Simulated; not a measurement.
# C2H3AuO: results and run times by method

C2H3AuO has 7 atoms, and is taken here as neutral and with spin multiplicity 3, which need not be its ground state. A run at the PBE0-D4/def2-TZVP level (151 basis functions) finished in 17 s, on 4 threads of an Arm Neoverse V2. Every run below took under a minute.

Neighbour distances: Au–C 1.96 to 2.05 Å, C–O 1.13 Å, C–H 1.10 Å. Single points, run with an electronic-structure code. Settings: def2-TZVP (151 functions); unrestricted; no search from other starts; core potential. Hardware for each run: 4 threads of an Arm Neoverse V2.
- PBE-D4 (started from an earlier run): 10 s; energy −288.77419 hartree
- r²SCAN-D4 (started from an earlier run): 36 s; energy −288.88413 hartree
- PBE0-D4: 17 s; energy −288.72573 hartree

No ratio to PBE-D4 is drawn for r²SCAN-D4 or PBE0-D4, because of different settings or a start from an earlier run.

The PBE0-D4 run was launched with `dft run in.yaml --threads 4 --pin off --events-out ev --progress --plain --max-ram 3916MiB`.

Times are wall-clock times, each measured once on a host shared with other jobs, which makes it rough. The program was a development build of December 2026, and later builds may differ in speed. Results belong to these settings; their convergence is not shown here.
